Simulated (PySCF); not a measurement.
What KT3 and PBE0 cost for C8H11FO3

C8H11FO3 (SMILES CC1(OC=O)CC2(F)CCC1O2) has 23 atoms, and is taken here as neutral and with spin multiplicity 1. An NMR calculation at the PBE0/pcSseg-1 level (259 basis functions) needed 50 s in PySCF, on 2 threads of an Intel Xeon Platinum 8581C (Emerald Rapids).

Neighbour distances: C–F 1.34 Å, C–O 1.20 to 1.44 Å, C–C 1.52 to 1.56 Å, C–H 1.09 to 1.11 Å. NMR calculations, run with PySCF 2.14.0 (with in-house routines). Settings: pcSseg-1 (259 functions); density fitting. Each run used 2 threads of an Intel Xeon Platinum 8581C (Emerald Rapids).

Method  Mean C shielding (ppm)  Mean H shielding (ppm)  HOMO–LUMO gap (eV)  Wall time  Notes
KT3     111.7                   28.83                   5.32                50 s
PBE0    111.6                   28.78                   7.81                50 s       also field gradients and fields on a grid

No cost ratio is given, since the runs differ in settings.

Times are wall-clock times, each measured once on a host shared with other jobs, which makes it rough. Results belong to these settings; their convergence is not shown here.
